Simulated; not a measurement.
# The cost of calculations on Mg5S4I2

Mg5S4I2 has 11 atoms, and is taken here with a charge of −1 and with spin multiplicity 2. A run at the PBE0-D4/def2-SVP level (214 basis functions) needed 48 s, on 4 threads of an Arm Neoverse V1. Every run below took under five minutes.

Neighbour distances: Mg–I 2.58 to 2.92 Å, Mg–S 2.30 to 2.63 Å, Mg–Mg 2.87 to 3.51 Å. Single points, computed with an electronic-structure code. Settings: def2-SVP (214 functions); unrestricted; no search from other starts; core potential. Each one ran with 4 threads of an Arm Neoverse V1.
- PBE-D4 (started from an earlier run): 18 s; energy −3187.10671 hartree
- B97M-V (started from an earlier run): 89 s; energy −3187.75427 hartree
- PBE0-D4: 48 s; energy −3187.39107 hartree

No ratio to PBE-D4 is drawn for B97M-V or PBE0-D4, because of different settings or a start from an earlier run.

The PBE0-D4 run was launched with `dft run in.yaml --threads 4 --pin off --events-out ev --progress --plain --max-ram 6963MiB`.

Each time is the wall time of a single run on a host shared with other jobs, which makes it rough. The program was a development build of December 2026, and later builds may differ in speed. The results hold for the settings shown, and need not be converged.
